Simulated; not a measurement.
# How long does r²SCAN take for ZnGaGeH3?

ZnGaGeH3 has 6 atoms, and is taken here as neutral and with spin multiplicity 1. A run at the r²SCAN-D4/def2-SVP level (110 basis functions) needed 2.7 s, on 2 threads of an Arm Neoverse V2. Every run below took under ten seconds.

Neighbour distances: Ga–Ge 3.00 Å, Zn–Ge 2.38 Å, Zn–Ga 2.94 Å, Ge–H 1.61 to 1.64 Å. No bond of normal length joins ZnGaGeH2 and H, which come within 2.04 Å. Single points, run with an electronic-structure code. Hardware for each run: 2 threads of an Arm Neoverse V2.
- r²SCAN-D4 (def2-SVP, 110 functions; no search from other starts): 2.7 s; energy −5782.18000 hartree, HOMO–LUMO gap 1.86 eV
- HF (STO-3G, 57 functions): 4.8 s; energy −5711.43350 hartree

No cost ratio is given, since the runs differ in settings.

The r²SCAN-D4/def2-SVP run was launched with `dft run input.yaml --threads 2 --pin off --max-ram 4350MiB --events-out events.jsonl --progress --plain --runs-dir runs`.

Times are wall-clock times, each measured once on a shared host, where other jobs can slow it. The program was a development build of December 2026, and later builds may differ in speed. Unless noted, its times include a search for a lower state from other starts. Results belong to these settings; their convergence is not shown here.
